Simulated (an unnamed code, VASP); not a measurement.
# How long does r²SCAN take for NaVH2O9I2?

The system is a periodic cell of composition NaVH2O9I2. A run at the r²SCAN level (30 atoms, 3×4×3 k mesh) took 14 min in VASP, with 4 MPI ranks on an Intel Xeon Platinum 8488C (Sapphire Rapids).

Starting cell: 30 atoms, space group P2_1, edges of 9.114, 5.215 and 9.216 Å, angles of 90°, 111.3° and 90°, 13.60 Å³ per atom. Relaxation of the atoms, computed with the unnamed code. Further output: populations and field gradients. Settings: plane waves to 420 eV with PAW; a 3×4×3 k mesh; no spin polarisation; PBE. Result: gap 3.00 eV.

Cell: 30 atoms, space group P2_1, edges of 9.114, 5.215 and 9.216 Å, angles of 90°, 111.3° and 90°, 13.60 Å³ per atom. Single point with forces, stress and field gradients, computed with VASP 6.6.1. Settings: plane waves to 580 eV with PAW (H, I, Na_pv, O, V_sv); a 3×4×3 k mesh; no spin polarisation. r²SCAN took 14 min with 4 MPI ranks on an Intel Xeon Platinum 8488C (Sapphire Rapids). Result: gap 3.27 eV, pressure −3.7 GPa, largest force 0.997 eV/Å.

The forces show that the atoms are well away from equilibrium. The time of r²SCAN includes a first step with PBE, which took 5.0 min.

Each step of the r²SCAN run was launched with `mpirun -np 4 vasp_std > vasp.out`.

Each time is the wall time of a single run on a host shared with other jobs, which makes it rough. The unnamed code was a development build of December 2026. Gaps are read on the k mesh, which can miss the band edges. Results belong to these settings; their convergence is not shown here.
